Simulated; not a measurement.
# C7H3NS at 3 levels of theory: results, times and hardware

C7H3NS (SMILES C#Cc1ccc(C#N)s1) has 12 atoms, and is taken here as neutral and with spin multiplicity 1. A run at the CCSD(T)/def2-SVP level (145 basis functions) took 2.4 min, on 2 threads of an AMD EPYC (Zen 3). Every run below took under five minutes.

Neighbour distances: C–S 1.75 Å, C–N 1.18 Å, C–C 1.23 to 1.42 Å, C–H 1.08 to 1.10 Å. Single points, run with an electronic-structure code. Each run used 2 threads of an AMD EPYC (Zen 3).

| Method | Basis | Energy (hartree) | Correlation energy (hartree) | Wall time | Notes |
| --- | --- | --- | --- | --- | --- |
| MP2 | def2-TZVPP (332 functions) | −720.26599 | −1.43797 | 58 s | 13 frozen orbitals |
| CCSD(T) | def2-SVP (145 functions) | −719.59891 | −1.27043 | 2.4 min | 13 frozen orbitals |

No ratio is drawn from the two times, since the runs differ in settings.

Another geometry was used too. Neighbour distances: C–S 1.74 Å, C–N 1.15 Å, C–C 1.20 to 1.40 Å, C–H 1.05 to 1.08 Å. Single point, run with an electronic-structure code. Settings: def2-SVP (145 functions); no search from other starts. r²SCAN-D4 took 7.8 s on 2 threads of an AMD EPYC (Zen 3). Result: energy −720.82020 hartree, HOMO–LUMO gap 3.42 eV.

The CCSD(T)/def2-SVP run was launched with `dft run input.yaml --threads 2 --pin off --max-ram 5220MiB --events-out events.jsonl --progress --plain --runs-dir runs`.

Times are wall-clock times, each measured once on a shared host, where other jobs can slow it. The times of the program are those of a development build of December 2026. Unless noted, its times include a search for a lower state from other starts. Results belong to these settings; their convergence is not shown here.
